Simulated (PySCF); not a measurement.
# Timings for CH7GeNS: KT2, PBE0 and more

CH7GeNS (SMILES C[S][GeH2][NH2]) has 11 atoms, and is taken here as neutral and with spin multiplicity 1. An NMR calculation at the PBE0/pcSseg-1 level (134 basis functions) finished in 11 s in PySCF, on 1 thread of an AMD EPYC 7R13 (Zen 3).

Neighbour distances include: Ge–S 2.20 Å, Ge–N 1.82 Å, C–S 1.83 Å, Ge–H 1.51 to 1.52 Å. NMR calculations with field gradients, computed with PySCF 2.14.0 (with in-house routines). Settings: density fitting. Each one ran with 1 thread of an AMD EPYC 7R13 (Zen 3).

| Method | Basis | Mean C shielding (ppm) | Mean H shielding (ppm) | HOMO–LUMO gap (eV) | Wall time |
| --- | --- | --- | --- | --- | --- |
| KT2 | def2-SVPD (161 functions) | 179.5 | 29.12 | 5.05 | 15 s |
| LC-ωPBE | STO-3G (44 functions) | 218.7 | 32.71 | 14.31 | 6.5 s |
| PBE0 | pcSseg-1 (134 functions) | 173.1 | 29.30 | 7.52 | 11 s |

No ratio to KT2/def2-SVPD is drawn for LC-ωPBE/STO-3G or PBE0/pcSseg-1, since the runs differ in settings.

Each time is the wall time of a single run on a host shared with other jobs, which makes it rough. The results hold for the settings shown, and need not be converged.
